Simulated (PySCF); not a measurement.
# Timings for CH7GeNS: PBE0 and HSE06

CH7GeNS (SMILES C[NH][GeH2][SH]) has 11 atoms, and is taken here as neutral and with spin multiplicity 1. A TDDFT calculation at the HSE06/aug-pcSseg-1 level (198 basis functions) needed 20 s in PySCF, on 1 thread of an Arm Neoverse V2.

Neighbour distances include: Ge–S 2.23 Å, Ge–N 1.81 Å, C–N 1.45 Å, Ge–H 1.50 to 1.51 Å. TDDFT calculations with polarisability, computed with PySCF 2.14.0 (with in-house routines). Settings: density fitting. Hardware for each run: 1 thread of an Arm Neoverse V2.
- HSE06 (aug-pcSseg-1, 198 functions; 6 singlets; Tamm–Dancoff; continuum solvent, chloroform): 20 s; lowest singlet excitation 5.43 eV, HOMO–LUMO gap 5.85 eV
- PBE0 (def2-SVPD, 161 functions; 6 singlets and 2 triplets): 12 s; lowest singlet excitation 5.67 eV, HOMO–LUMO gap 6.89 eV

No ratio is drawn from the two times, since the runs differ in settings.

Times are wall-clock times, each measured once on a host shared with other jobs, which makes it rough. Results belong to these settings; their convergence is not shown here.
